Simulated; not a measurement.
# What B97M-V and PBE0 cost for WNH3SO2

WNH3SO2 has 8 atoms, and is taken here with a charge of +1 and with spin multiplicity 2. A run at the PBE0/def2-TZVPD level (233 basis functions) needed 49 s, on 2 threads of an Arm Neoverse V1.

Neighbour distances include: W–S 2.15 Å, W–O 1.70 to 1.88 Å, W–N 1.93 Å, O–H 0.96 Å. Single point, computed with an electronic-structure code. Settings: def2-TZVPD (233 functions); unrestricted; core potential. PBE0 took 49 s on 2 threads of an Arm Neoverse V1. Result: energy −671.87036 hartree.

Another geometry was used too. Neighbour distances include: W–S 2.18 Å, W–O 1.67 to 1.85 Å, W–N 1.90 Å, O–H 0.90 Å. The geometry need not be a minimum. Single point with forces, run with an electronic-structure code. Settings: ANO-RCC-VTZP (270 functions); unrestricted. B97M-V took 7.0 min on 4 threads of an Arm Neoverse V2. Result: energy −16748.84482 hartree.

The PBE0/def2-TZVPD run was launched with `dft run input.yaml --threads 2 --pin off --max-ram 5220MiB --events-out events.jsonl --progress --plain --runs-dir runs`.

Each time is the wall time of a single run on a host shared with other jobs, which makes it rough. The program was a development build of December 2026, and later builds may differ in speed. Unless noted, its times include a search for a lower state from other starts. The results hold for the settings shown, and need not be converged.
